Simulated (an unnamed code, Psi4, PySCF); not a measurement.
GeH2F: results and run times by method

GeH2F (SMILES [F][GeH2]) has 4 atoms, and is taken here as neutral and with spin multiplicity 2. A run at the CCSD(T)/cc-pVTZ level (101 basis functions) needed 78 s in the unnamed code, on 1 thread of an Arm Neoverse V2.

Neighbour distances: Ge–F 1.75 Å, Ge–H 1.55 Å. Single points, computed with the unnamed code. Settings: unrestricted.

Method    Basis                    Energy (hartree)  Correlation energy (hartree)  Wall time  Hardware                   Notes
PBE       STO-3G (25 functions)    −2152.09971       –                             2.0 s      1 thread, Arm Neoverse V1
revPBE    STO-3G (25 functions)    −2152.37129       –                             1.9 s      1 thread, Arm Neoverse V1
r²SCAN    STO-3G (25 functions)    −2152.62936       –                             6.0 s      1 thread, Arm Neoverse V1
HF        STO-3G (25 functions)    −2150.90429       –                             0.24 s     1 thread, Arm Neoverse V1
B3LYP     STO-3G (25 functions)    −2152.56374       –                             2.2 s      1 thread, Arm Neoverse V1
PBE0      STO-3G (25 functions)    −2152.28515       –                             2.1 s      1 thread, Arm Neoverse V1
ωB97M-V   STO-3G (25 functions)    −2152.65225       –                             28 s       1 thread, Arm Neoverse V1
B2PLYP    STO-3G (25 functions)    −2152.13680       –                             2.5 s      1 thread, Arm Neoverse V1  10 frozen orbitals
MP2       STO-3G (25 functions)    −2150.95254       −0.04826                      0.22 s     1 thread, Arm Neoverse V1  10 frozen orbitals
RPA@PBE   STO-3G (25 functions)    −2151.00095       −0.17746                      3.9 s      1 thread, Arm Neoverse V1  10 frozen orbitals
CCSD(T)   STO-3G (25 functions)    −2150.97508       −0.07079                      0.44 s     1 thread, Arm Neoverse V1  10 frozen orbitals
CCSD(T)   cc-pVTZ (101 functions)  −2176.50615       −0.46186                      78 s       1 thread, Arm Neoverse V2  10 frozen orbitals
CCSDT     STO-3G (25 functions)    −2150.97594       −0.07166                      1.3 s      1 thread, Arm Neoverse V1  10 frozen orbitals
CCSDT(Q)  STO-3G (25 functions)    −2150.97607       −0.07178                      2.2 s      1 thread, Arm Neoverse V1  10 frozen orbitals
full CI   STO-3G (25 functions)    −2150.97599       –                             4.2 s      1 thread, Arm Neoverse V1  10 frozen orbitals

No ratio to PBE/STO-3G is drawn for the higher levels, because of different hardware or settings or searches for a lower state. CCSDT(Q)/STO-3G lies 0.99 millihartree below CCSD(T)/STO-3G.

The geometry is the same as above. Single points, run with PySCF 2.14.0. Settings: STO-3G (25 functions); unrestricted. Each run used 1 thread of an AMD EPYC 7R43 (Zen 3).

Method   Energy (hartree)  Correlation energy (hartree)  Dipole (D)  Notes
PBE      −2152.09971       –                             0.28
r²SCAN   −2152.62939       –                             0.30
PBE0     −2152.28515       –                             0.49
B2PLYP   −2152.13680       –                             –           10 frozen orbitals
MP2      −2150.95254       −0.04826                      –           10 frozen orbitals
CISD     −2150.97112       −0.06684                      –           10 frozen orbitals
CCSD(T)  −2150.97508       −0.07079                      –           10 frozen orbitals
CCSDT    −2150.97594       −0.07166                      –           10 frozen orbitals

CCSDT lies 0.86 millihartree below CCSD(T).

The geometry is the same as above. Single points, run with Psi4 1.11. Settings: unrestricted.

Method      Basis                    Energy (hartree)  Correlation energy (hartree)  Dipole (D)  Hardware                                                     Notes
r²SCAN      cc-pVTZ (101 functions)  −2178.05778       –                             1.89        1 thread, Intel Xeon Platinum 8259CL (Cascade Lake)
B3LYP       6-31G* (54 functions)    −2177.78628       –                             1.92        1 thread, Intel Xeon Platinum 8223CL (Skylake/Cascade Lake)  Cartesian functions
DSD-PBEP86  cc-pVTZ (101 functions)  −2177.13795       –                             –           1 thread, Intel Xeon Platinum 8488C (Sapphire Rapids)        10 frozen orbitals
MP2         6-311G* (68 functions)   −2176.36560       −0.42703                      –           1 thread, Intel Xeon Platinum 8223CL (Skylake/Cascade Lake)  10 frozen orbitals
MP3         cc-pVTZ (101 functions)  −2176.48089       −0.43660                      –           1 thread, Intel Xeon Platinum 8488C (Sapphire Rapids)        10 frozen orbitals

The CCSD(T)/cc-pVTZ run was launched with:
    dft run run.yaml --threads 1 --pin off --max-ram 2610MiB --events-out events.jsonl --progress --plain --runs-dir runs

Each time is the wall time of a single run on a shared host, where other jobs can slow it. The unnamed code was a development build of December 2026, and later builds may differ in speed. Unless noted, its times include a search for a lower state from other starts. The results hold for the settings shown, and need not be converged.
